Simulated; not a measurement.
# How long does HSE06 take for LiGe64?

The system is a supercell of composition LiGe64. A run at the HSE06 level (65 atoms, 1×1×1 shifted k mesh) needed 90 s, on one NVIDIA GB200 GPU and 8 threads of an Arm Neoverse V2. Every run below took under five minutes.

Cell: 65 atoms, edges of 11.351 Å, angles of 90°, 22.50 Å³ per atom. Single points with forces, populations and analysis of states, run with an electronic-structure code. Settings: a 1×1×1 shifted k mesh; spin-polarised; symmetry off. Each one ran with one NVIDIA GB200 GPU and 8 threads of an Arm Neoverse V2.
- r²SCAN (plane waves to 500 eV with PAW): 9.6 s; gap 0.11 eV, largest force 0.040 eV/Å, net moment 0.99 μB
- HSE06 (plane waves to 420 eV with PAW): 90 s; largest force 0.030 eV/Å

No cost ratio is given, since the runs differ in settings. At one k point in this cell, the results of HSE06 may be off.

The HSE06 run was launched with `dft run in.yaml --threads 8 --pin off --max-ram 118750MiB --runs-dir r --events-out ev --progress --plain --backend cuda --devices 0, --max-vram 170GiB`.

Times are wall-clock times, each measured once on a shared host, where other jobs can slow it. Other jobs may have used the GPU too. The program was a development build of December 2026, and later builds may differ in speed. With spin, its times can include a search for a lower state. Gaps lie between the cell's highest filled and lowest empty level on the k mesh. The results hold for the settings shown, and need not be converged.
